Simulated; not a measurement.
# How long does CCSD(T) take for HfF4?

HfF4 has 5 atoms, and is taken here with a charge of −1 and with spin multiplicity 2. A run at the CCSD(T)/def2-SVP level (88 basis functions) took 2.2 min, on 1 thread of an Arm Neoverse N1. Every run below took under five minutes.

Neighbour distances: Hf–F 1.97 Å. Single points, run with an electronic-structure code. Settings: def2-SVP (88 functions); unrestricted; core potential. Hardware for each run: 1 thread of an Arm Neoverse N1.

| Method | Energy (hartree) | Correlation energy (hartree) | Wall time | Notes |
| --- | --- | --- | --- | --- |
| PBE | −447.08575 | – | 7.2 s |  |
| SVWN5 | −444.80776 | – | 3.3 s |  |
| r²SCAN | −447.29671 | – | 20 s |  |
| HF | −445.25518 | – | 2.5 s |  |
| B3LYP | −447.45559 | – | 11 s |  |
| PBE0-D4 | −447.04364 | – | 10 s |  |
| ωB97M-V | −447.25538 | – | 47 s |  |
| B2PLYP | −447.01475 | – | 12 s | 4 frozen orbitals |
| MP2 | −446.22035 | −0.96517 | 3.3 s | 4 frozen orbitals |
| RPA@PBE | −446.57863 | −1.40546 | 11 s | 4 frozen orbitals |
| CCSD(T) | −446.24205 | −0.98687 | 2.2 min | 4 frozen orbitals |

No ratio to PBE is drawn for the higher levels, because of different settings or searches for a lower state. MP2 gives 98 % of the correlation energy of CCSD(T).

The CCSD(T) run was launched with `dft run input.yaml --threads 1 --pin off --max-ram 3480MiB --events-out events.jsonl --progress --plain --runs-dir runs`.

Each time is the wall time of a single run on a shared host, where other jobs can slow it. The times of the program are those of a development build of December 2026. Unless noted, its times include a search for a lower state from other starts. The results hold for the settings shown, and need not be converged.
